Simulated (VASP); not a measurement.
# The cost of calculations on Sr3Cd4Sb4

The system is a slab of composition Sr3Cd4Sb4. A run at the r²SCAN level (11 atoms, 8×5×1 k mesh) finished in 54 min in VASP, with 1 MPI rank on an AMD EPYC (Zen 5).

Cell: 11 atoms, edges of 4.701, 7.735 and 23.142 Å, angles of 90°. Single points with forces and stress, computed with VASP 6.6.1. Settings: an 8×5×1 k mesh; no spin polarisation. Hardware for each run: 1 MPI rank on an AMD EPYC (Zen 5).

| Method | Basis | Gap (eV) | Largest force (eV/Å) | Wall time |
| --- | --- | --- | --- | --- |
| PBEsol | PAW (Cd, Sb, Sr_sv), 400 eV | none | 0.680 | 13 min |
| r²SCAN | PAW (Cd, Sb, Sr_sv), 440 eV | none | 0.653 | 54 min |

No ratio is drawn from the two times, since the runs differ in settings. The forces show that the atoms are well away from equilibrium. The time of r²SCAN includes a first step with PBE, which took 13 min.

Each step of the r²SCAN run was launched with `mpirun -np 1 vasp_std > vasp.out`.

Each time is the wall time of a single run on a host shared with other jobs, which makes it rough. Results belong to these settings; their convergence is not shown here.
